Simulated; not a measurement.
# How long does PBE0 take for HfH2Cl4?

HfH2Cl4 has 7 atoms, and is taken here as neutral and with spin multiplicity 1. A geometry optimisation at the PBE0/def2-SVP level (114 basis functions) took 42 s, on 2 threads of an Arm Neoverse V2. Every run below took under a minute.

Neighbour distances at the start: Hf–Cl 2.32 to 2.34 Å, Hf–H 1.85 Å, Cl–H 1.33 Å. No bond of normal length joins HfHCl3 and HCl, which come within 1.86 Å. Geometry optimisation, run with an electronic-structure code. Settings: def2-SVP (114 functions); core potential. PBE0 took 42 s on 2 threads of an Arm Neoverse V2. Result: energy −1889.04821 hartree, dipole 1.81 D.

Neighbour distances at the start: Hf–Cl 2.33 to 2.34 Å, Hf–H 1.84 Å, Cl–H 1.33 Å. No bond of normal length joins HfHCl3 and HCl, which come within 1.86 Å. Geometry optimisation, computed with an electronic-structure code. Settings: def2-SVP (114 functions); core potential. BHLYP took 20 s on 4 threads of an Arm Neoverse V2. Result: energy −1889.56629 hartree, dipole 1.39 D.

The PBE0 run was launched with `dft run input.yaml --threads 2 --pin off --max-ram 3072MiB --backend cpu --events-out ev --progress --plain --runs-dir out`.

Times are wall-clock times, each measured once on a shared host, where other jobs can slow it. The times of the program are those of a development build of December 2026. Unless noted, its times include a search for a lower state from other starts. The results hold for the settings shown, and need not be converged.
